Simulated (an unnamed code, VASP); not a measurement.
# The cost of calculations on SrPd3Se4

The system is a crystal of composition SrPd3Se4. A relaxation of cell and atoms at the r²SCAN+rVV10 level (8 atoms, 6×6×6 k mesh) took 52 min in VASP, with 1 MPI rank on an AMD EPYC (Zen 3).

Starting cell: 8 atoms, space group Im-3m, edges of 5.738 Å, angles of 109.5°, 18.17 Å³ per atom. Relaxation of cell and atoms, computed with VASP 6.6.1. Settings: plane waves to 550 eV with PAW (Pd, Se, Sr_sv); a 6×6×6 k mesh; no spin polarisation. r²SCAN+rVV10 took 52 min with 1 MPI rank on an AMD EPYC (Zen 3). Result: relaxed volume 18.92 Å³/atom, no gap.

The time of r²SCAN+rVV10 includes a first relaxation with PBE, which took 8.0 min.

Starting cell: 8 atoms, space group I-43m, edges of 6.501 Å, angles of 109.5°, 26.44 Å³ per atom. Relaxation of cell and atoms, run with the unnamed code. Settings: plane waves to 420 eV with PAW; a 4×4×4 k mesh; no spin polarisation; PBEsol. Result: relaxed volume 18.17 Å³/atom, no gap.

Each step of the r²SCAN+rVV10 run was launched with `mpirun -np 1 vasp_std > vasp.out`.

Each time is the wall time of a single run on a shared host, where other jobs can slow it. The unnamed code was a development build of December 2026. The results hold for the settings shown, and need not be converged.
